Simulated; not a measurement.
# The cost of calculations on GeH4OCl

GeH4OCl has 7 atoms, and is taken here with a charge of +1 and with spin multiplicity 1. A run at the CCSD(T)/def2-TZVPP level (177 basis functions) took 58 s, on 2 threads of an Arm Neoverse V1. Every run below took under a minute.

Neighbour distances: Ge–O 1.69 Å, Ge–H 1.52 Å, Cl–H 1.29 Å, O–H 0.99 Å. No bond of normal length joins GeH3O and HCl, which come within 2.10 Å. Single points, run with an electronic-structure code. Settings: def2-TZVPP (177 functions). Each one ran with 2 threads of an Arm Neoverse V1.

| Method | Energy (hartree) | Correlation energy (hartree) | HOMO–LUMO gap (eV) | Wall time | Notes |
| --- | --- | --- | --- | --- | --- |
| PBE-D4 | −2614.01090 | – | – | 1.8 s |  |
| r²SCAN-D4 | −2614.51391 | – | – | 3.9 s |  |
| B3LYP-D4 | −2614.66492 | – | – | 2.8 s |  |
| PBE0-D4 | −2614.09873 | – | 5.17 | 2.6 s |  |
| ωB97M-V | −2614.42067 | – | – | 9.0 s |  |
| CCSD(T) | −2612.58168 | −0.73949 | – | 58 s | 15 frozen orbitals |

On like hardware and at like settings, r²SCAN-D4 took about 2.2 times as long as PBE-D4, ωB97M-V about 5.1 times and CCSD(T) about 33 times.

The CCSD(T) run was launched with `dft run in.yaml --threads 2 --pin off --events-out ev --progress --plain --max-ram 4352MiB`.

Each time is the wall time of a single run on a host shared with other jobs, which makes it rough. The program was a development build of December 2026, and later builds may differ in speed. Unless noted, its times include a search for a lower state from other starts. Results belong to these settings; their convergence is not shown here.
